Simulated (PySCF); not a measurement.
# C8H5F3O2: results and run times by method

C8H5F3O2 (SMILES O=C(O)c1ccc(C(F)(F)F)cc1) has 18 atoms, and is taken here as neutral and with spin multiplicity 1. An NMR calculation at the PBE0/pcSseg-1 level (246 basis functions) took 56 s in PySCF, on 1 thread of an Intel Xeon Platinum 8488C (Sapphire Rapids). Every run below took under a minute.

Neighbour distances include: C–F 1.34 Å, C–O 1.21 to 1.34 Å, C–C 1.39 to 1.51 Å, O–H 0.97 Å. NMR calculation, run with PySCF 2.14.0 (with in-house routines). Settings: pcSseg-1 (246 functions); density fitting. PBE0 took 56 s on 1 thread of an Intel Xeon Platinum 8488C (Sapphire Rapids). Result: mean C shielding 45.5 ppm, mean H shielding 23.48 ppm, HOMO–LUMO gap 6.10 eV.

The geometry is the same as above. Single point, run with PySCF 2.14.0 (with in-house routines). Settings: ma-def2-SVP (259 functions); density fitting; continuum solvent, water. ωB97X-D3(BJ) took 30 s on 1 thread of an Intel Xeon Platinum 8488C (Sapphire Rapids). Result: energy −757.54110 hartree, HOMO–LUMO gap 10.16 eV, dipole 2.72 D.

Each time is the wall time of a single run on a shared host, where other jobs can slow it. The results hold for the settings shown, and need not be converged.
